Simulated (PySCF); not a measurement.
Timings for C5H8FN: KT3 and PBE0

C5H8FN (SMILES C=NC(=C)CCF) has 15 atoms, and is taken here as neutral and with spin multiplicity 1. An NMR calculation at the PBE0/pcSseg-1 level (159 basis functions) needed 20 s in PySCF, on 1 thread of an Intel Xeon Platinum 8259CL (Cascade Lake).

Neighbour distances: C–F 1.37 Å, C–N 1.25 to 1.38 Å, C–C 1.33 to 1.54 Å, C–H 1.07 to 1.09 Å. NMR calculation, computed with PySCF 2.14.0 (with in-house routines). Settings: pcSseg-1 (159 functions); density fitting. PBE0 took 20 s on 1 thread of an Intel Xeon Platinum 8259CL (Cascade Lake). Result: mean C shielding 77.9 ppm, mean H shielding 26.86 ppm, HOMO–LUMO gap 5.87 eV.

Another geometry was used too. Neighbour distances: C–F 1.37 Å, C–N 1.25 to 1.38 Å, C–C 1.33 to 1.53 Å, C–H 1.08 to 1.09 Å. NMR calculation, run with PySCF 2.14.0 (with in-house routines). Settings: def2-SVP (138 functions); density fitting. KT3 took 15 s on 1 thread of an Arm Neoverse V2. Result: mean C shielding 97.4 ppm, mean H shielding 27.30 ppm, HOMO–LUMO gap 3.71 eV.

Each time is the wall time of a single run on a host shared with other jobs, which makes it rough. Results belong to these settings; their convergence is not shown here.
